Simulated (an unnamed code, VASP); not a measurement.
# What PBE and HSE06 cost for SrGa15O23

The system is a supercell of composition SrGa15O23 with a charge of +1 per cell. A run at the HSE06 level (39 atoms, 1×1×1 shifted k mesh) took 20 s in the unnamed code, on 8 threads of an AMD EPYC 9R45 (Zen 5), building on an earlier run.

Cell: 39 atoms, edges of 5.399, 10.798 and 10.798 Å, angles of 55.9°, 10.32 Å³ per atom. Single points with forces, run with the unnamed code. Settings: a 1×1×1 shifted k mesh; no spin polarisation. Each run used 8 threads of an AMD EPYC 9R45 (Zen 5).

| Method | Basis | Gap (eV) | Largest force (eV/Å) | Wall time | Notes |
| --- | --- | --- | --- | --- | --- |
| PBE | PAW (an earlier set), 550 eV | 3.11 | 0.007 | 3.0 s |  |
| r²SCAN | PAW (an earlier set), 500 eV | 3.65 | 0.292 | 3.3 s |  |
| HSE06 | PAW (an earlier set), 420 eV | 4.76 | 0.376 | 20 s | started from an earlier run; also populations and analysis of states |

No ratio to PBE is drawn for r²SCAN or HSE06, since the runs differ in settings. At one k point in this cell, the results of HSE06 may be off.

The cell is the same as above. Single points with forces and stress, run with VASP 6.6.1. Settings: no spin polarisation. Each one ran with 1 MPI rank on an Intel Xeon.

| Method | Basis | k mesh | Largest force (eV/Å) | Notes |
| --- | --- | --- | --- | --- |
| PBE | PAW (Ga_d, O, Sr_sv), 520 eV | 1×1×1 | 0.843 | also fields on a grid |
| r²SCAN | PAW (Ga_d, O, Sr_sv), 580 eV | 1×1×1 shifted | 0.267 | symmetry off; also fields on a grid |
| HSE06 | PAW (Ga_d, O, Sr_sv), 520 eV | 1×1×1 shifted | 0.361 | PRECFOCK = Fast; symmetry off |

The HSE06 (unnamed code) run was launched with `dft run input.yaml --threads 8 --pin off --max-ram 18841MiB --backend cpu --events-out ev --progress --plain --runs-dir out`.

Each time is the wall time of a single run on a shared host, where other jobs can slow it. The unnamed code was a development build of December 2026, and later builds may differ in speed. Gaps lie between the cell's highest filled and lowest empty level on the k mesh. The 1×1×1 mesh is coarse, and a denser one would cost more. Results belong to these settings; their convergence is not shown here.
